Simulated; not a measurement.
# CH3F2InO: results and run times by method

CH3F2InO (SMILES O[CH2][In]([F])[F]) has 8 atoms, and is taken here as neutral and with spin multiplicity 1. A run at the CCSD(T)/def2-TZVPP level (216 basis functions) took 11 s, on one NVIDIA H100 GPU and 2 threads of an AMD EPYC 7R13 (Zen 3). Every run below took under a minute.

Neighbour distances include: In–F 1.93 to 1.98 Å, In–C 2.17 Å, C–O 1.39 Å, O–H 0.97 Å. Single points, run with an electronic-structure code. Settings: core potential.

| Method | Basis | Energy (hartree) | Correlation energy (hartree) | HOMO–LUMO gap (eV) | Dipole (D) | Wall time | Hardware | Notes |
| --- | --- | --- | --- | --- | --- | --- | --- | --- |
| BLYP-D4 | def2-TZVPP (216 functions) | −505.07124 | – | 3.64 | – | 2.2 s | 2 threads, AMD EPYC 7R13 (Zen 3) |  |
| revPBE-D4 | def2-TZVPP (216 functions) | −505.10448 | – | 3.75 | – | 2.1 s | 2 threads, AMD EPYC 7R13 (Zen 3) |  |
| B97M-V | def2-TZVPP (216 functions) | −505.04575 | – | 4.03 | – | 9.5 s | 2 threads, AMD EPYC 7R13 (Zen 3) |  |
| r²SCAN-D4 | def2-TZVPP (216 functions) | −505.07364 | – | 4.19 | 3.78 | 5.5 s | 2 threads, AMD EPYC 7R13 (Zen 3) | also forces |
| HSE06-D4 | def2-TZVPP (216 functions) | −504.80982 | – | 5.09 | – | 3.9 s | 2 threads, AMD EPYC 7R13 (Zen 3) |  |
| LC-ωPBE | def2-TZVPP (216 functions) | −504.99468 | – | 10.55 | – | 3.2 s | 2 threads, AMD EPYC 7R13 (Zen 3) |  |
| PBE0-D4 | def2-TZVPP (216 functions) | −504.82485 | – | 5.85 | – | 3.4 s | 2 threads, AMD EPYC 7R13 (Zen 3) |  |
| PBE-QIDH | def2-TZVPP (216 functions) | −504.57525 | – | – | – | 6.5 s | 2 threads, AMD EPYC 7R13 (Zen 3) | 8 frozen orbitals |
| MP2 | def2-QZVPP (400 functions) | −504.22655 | −1.47389 | – | – | 9.5 s | 1 × NVIDIA H100 + 2 threads, AMD EPYC 7R13 (Zen 3) | 8 frozen orbitals |
| RPA@PBE | def2-TZVPP (216 functions) | −504.44849 | −1.79597 | – | – | 9.0 s | 2 threads, AMD EPYC 7R13 (Zen 3) | 8 frozen orbitals |
| CCSD(T) | def2-TZVPP (216 functions) | −503.98038 | −1.24481 | – | – | 11 s | 1 × NVIDIA H100 + 2 threads, AMD EPYC 7R13 (Zen 3) | 8 frozen orbitals |

At the same numerical settings on the same kind of machine, PBE0-D4/def2-TZVPP took about 1.5 times as long as BLYP-D4/def2-TZVPP, PBE-QIDH/def2-TZVPP about 3.0 times and RPA@PBE/def2-TZVPP about 4.1 times. No ratio to BLYP-D4/def2-TZVPP is drawn for r²SCAN-D4/def2-TZVPP, MP2/def2-QZVPP or CCSD(T)/def2-TZVPP, since the runs differ in hardware or settings.

The CCSD(T)/def2-TZVPP run was launched with `dft run in.yaml --threads 2 --pin off --events-out ev --progress --plain --max-ram 32768MiB --backend cuda --devices 0, --max-vram 18GiB`.

Each time is the wall time of a single run on a shared host, where other jobs can slow it. Other jobs may have used the GPU too. The times of the program are those of a development build of December 2026. Unless noted, its times include a search for a lower state from other starts. Results belong to these settings; their convergence is not shown here.
